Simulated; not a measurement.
# How long does PBE0 take for In2As?

In2As has 3 atoms, and is taken here with a charge of −1 and with spin multiplicity 3, which need not be its ground state. A run at the PBE0-D4/def2-TZVPD level (166 basis functions) finished in 56 s, on 2 threads of an Arm Neoverse V2.

Neighbour distances: In–As 2.70 Å. Single points, computed with an electronic-structure code. Settings: def2-TZVPD (166 functions); unrestricted; no search from other starts; core potential. Each run used 2 threads of an Arm Neoverse V2.
- PBE-D4 (started from an earlier run): 15 s; energy −2615.89917 hartree
- r²SCAN-D4 (started from an earlier run): 35 s; energy −2616.34859 hartree
- PBE0-D4: 56 s; energy −2615.94766 hartree

No ratio to PBE-D4 is drawn for r²SCAN-D4 or PBE0-D4, because of different settings or a start from an earlier run. The highest filled level lies above zero in at least one run, where the extra charge is then held only by the finite basis.

The PBE0-D4 run was launched with `dft run in.yaml --threads 2 --pin off --events-out ev --progress --plain --max-ram 4352MiB`.

Times are wall-clock times, each measured once on a host shared with other jobs, which makes it rough. The times of the program are those of a development build of December 2026. The results hold for the settings shown, and need not be converged.
